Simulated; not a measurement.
# Timings for CH2Cl2Si2: HF and r²SCAN

CH2Cl2Si2 has 7 atoms, and is taken here as neutral and with spin multiplicity 1. A run at the r²SCAN-D4/def2-SVP level (96 basis functions) took 4.2 s, on 1 thread of an Arm Neoverse V2. Every run below took under ten seconds.

Neighbour distances: Si–Cl 1.99 Å, Si–C 1.78 to 1.79 Å, Si–H 1.45 Å, C–H 1.22 Å. No bond of normal length joins CH2ClSi2 and Cl, which come within 1.76 Å. Single points, computed with an electronic-structure code. Hardware for each run: 1 thread of an Arm Neoverse V2.

| Method | Basis | Energy (hartree) | HOMO–LUMO gap (eV) | Wall time | Notes |
| --- | --- | --- | --- | --- | --- |
| r²SCAN-D4 | def2-SVP (96 functions) | −1537.97942 | 0.76 | 4.2 s | no search from other starts |
| HF | STO-3G (43 functions) | −1518.77414 | – | 0.35 s |  |

No cost ratio is given, since the runs differ in settings.

The r²SCAN-D4/def2-SVP run was launched with `dft run input.yaml --threads 1 --pin off --max-ram 2610MiB --events-out events.jsonl --progress --plain --runs-dir runs`.

Each time is the wall time of a single run on a host shared with other jobs, which makes it rough. The program was a development build of December 2026, and later builds may differ in speed. Unless noted, its times include a search for a lower state from other starts. The results hold for the settings shown, and need not be converged.
